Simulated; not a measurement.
CHGeP: results and run times by method

CHGeP has 4 atoms, and is taken here as neutral and with spin multiplicity 3, which need not be its ground state. A run at the CCSDTQ/STO-3G level (33 basis functions) needed 81 s, on 1 thread of an Arm Neoverse V2.

Neighbour distances include: Ge–P 2.39 Å, Ge–C 1.94 Å, C–P 1.67 Å, Ge–H 1.80 Å. Single points, run with an electronic-structure code. Each run used 1 thread of an Arm Neoverse V2.

Method    Basis                   Energy (hartree)  Correlation energy (hartree)  Wall time  Notes
PBE       cc-pVDZ (64 functions)  −2456.31924       –                             12 s       unrestricted
r²SCAN    cc-pVDZ (64 functions)  −2456.77664       –                             26 s       unrestricted
HF        cc-pVDZ (64 functions)  −2454.33025       –                             9.0 s      unrestricted
B3LYP     cc-pVDZ (64 functions)  −2456.89250       –                             5.5 s      unrestricted
PBE0      cc-pVDZ (64 functions)  −2456.39377       –                             6.5 s      unrestricted
ωB97M-V   cc-pVDZ (64 functions)  −2456.67866       –                             30 s       unrestricted
B2PLYP    cc-pVDZ (64 functions)  −2456.23675       –                             8.0 s      20 frozen orbitals; unrestricted
MP2       cc-pVDZ (64 functions)  −2454.62832       −0.29806                      19 s       15 frozen orbitals; unrestricted; also forces
RPA@PBE   cc-pVDZ (64 functions)  −2454.80943       −0.53065                      13 s       20 frozen orbitals; unrestricted
CCSD(T)   cc-pVDZ (64 functions)  −2454.67411       −0.34763                      58 s       20 frozen orbitals; unrestricted
CCSDT(Q)  cc-pVDZ (64 functions)  −2454.67845       −0.35197                      2.9 min    20 frozen orbitals; unrestricted
CCSDTQ    STO-3G (33 functions)   −2426.55519       −0.18234                      81 s       20 frozen orbitals; restricted open-shell

No ratio to PBE/cc-pVDZ is drawn for the higher levels, because of different settings or searches for a lower state. Some correlated runs don't start from the lowest Hartree–Fock determinant. ⟨S²⟩ of the unrestricted determinant reaches 2.22, against 2.00 for a pure spin state. CCSDT(Q)/cc-pVDZ lies 4.34 millihartree below CCSD(T)/cc-pVDZ. The T1 diagnostic reaches 0.059, so coupled cluster is less dependable here than usual.

The CCSDTQ/STO-3G run was launched with:
    dft run in.yaml --threads 1 --pin off --events-out ev --progress --plain --max-ram 2393MiB

Each time is the wall time of a single run on a host shared with other jobs, which makes it rough. The times of the program are those of a development build of December 2026. Unless noted, its times include a search for a lower state from other starts. The results hold for the settings shown, and need not be converged.
